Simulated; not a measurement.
# What PBE and HSE06 cost for SrTaNO2

The system is a crystal of composition SrTaNO2. A run at the HSE06 level (5 atoms, 4×4×4 k mesh) finished in 38 s, on 4 threads of an Arm Neoverse N1. Every run below took under a minute.

Cell: 5 atoms, space group Pmm2, edges of 4.017, 4.058 and 4.038 Å, angles of 90°, 13.16 Å³ per atom. Single points with forces and stress, computed with an electronic-structure code. Settings: no spin polarisation.

| Method | Basis | k mesh | Gap (eV) | Pressure (GPa) | Largest force (eV/Å) | Wall time | Hardware | Notes |
| --- | --- | --- | --- | --- | --- | --- | --- | --- |
| PBE | PAW, 420 eV | 6×6×6 | 0.86 | 4.2 | 0.086 | 6.2 s | 2 threads, Arm Neoverse V2 | also bands on a path |
| PBEsol | PAW, 420 eV | 4×4×4 | 0.77 | −1.7 | 0.285 | 2.5 s | 4 threads, Arm Neoverse N1 |  |
| r²SCAN | PAW, 500 eV | 6×6×6 | 1.24 | 0.0 | 0.004 | 10 s | 2 threads, Arm Neoverse V2 |  |
| HSE06 | PAW, 420 eV | 4×4×4 | 2.00 | −1.0 | 0.192 | 38 s | 4 threads, Arm Neoverse N1 |  |
| PBE0 | PAW, 420 eV | 4×4×4 | 2.71 | −1.0 | 0.189 | 38 s | 4 threads, Arm Neoverse V2 | also bands on a path |

On like hardware and at like settings, HSE06 took about 15 times as long as PBEsol. No ratio to PBEsol is drawn for r²SCAN or PBE0, since the runs differ in hardware and settings. The gap is 1.23 eV wider with HSE06 than with PBEsol.

Starting cell: 5 atoms, space group Pmm2, edges of 4.041, 4.083 and 4.076 Å, angles of 90°, 13.45 Å³ per atom. Relaxations of cell and atoms, run with an electronic-structure code. Settings: a 6×6×6 k mesh; no spin polarisation. Each one ran with 4 threads of an Arm Neoverse V2.

| Method | Basis | Relaxed volume (Å³/atom) | Gap (eV) | Wall time |
| --- | --- | --- | --- | --- |
| PBEsol | PAW, 420 eV | 13.05 | 0.81 | 27 s |
| r²SCAN | PAW, 500 eV | 13.16 | 1.24 | 57 s |

No ratio is drawn from the two times, since the runs differ in settings.

The HSE06 run was launched with `dft run input.yaml --threads 4 --pin off --max-ram 4608MiB --backend cpu --events-out ev --progress --plain --runs-dir out`.

Times are wall-clock times, each measured once on a host shared with other jobs, which makes it rough. The times of the program are those of a development build of December 2026. Gaps are read on the k mesh, which can miss the band edges. The results hold for the settings shown, and need not be converged.
